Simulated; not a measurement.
# How long does r²SCAN take for MgSiPH5?

MgSiPH5 has 8 atoms, and is taken here as neutral and with spin multiplicity 1. A run at the r²SCAN-D4/def2-SVP level (79 basis functions) finished in 1.5 s, on 2 threads of an Intel Xeon at 2.7 GHz. Every run below took under ten seconds.

Neighbour distances include: Si–P 2.25 Å, Mg–P 2.88 Å, Mg–Si 2.71 Å, P–H 1.39 Å. Single points, computed with an electronic-structure code. Hardware for each run: 2 threads of an Intel Xeon at 2.7 GHz.
- r²SCAN-D4 (def2-SVP, 79 functions; no search from other starts): 1.5 s; energy −833.46093 hartree
- HF (STO-3G, 32 functions): 0.17 s; energy −822.39661 hartree

No ratio is drawn from the two times, since the runs differ in settings.

The r²SCAN-D4/def2-SVP run was launched with `dft run input.yaml --threads 2 --pin off --max-ram 4350MiB --events-out events.jsonl --progress --plain --runs-dir runs`.

Times are wall-clock times, each measured once on a shared host, where other jobs can slow it. The program was a development build of December 2026, and later builds may differ in speed. Unless noted, its times include a search for a lower state from other starts. The results hold for the settings shown, and need not be converged.
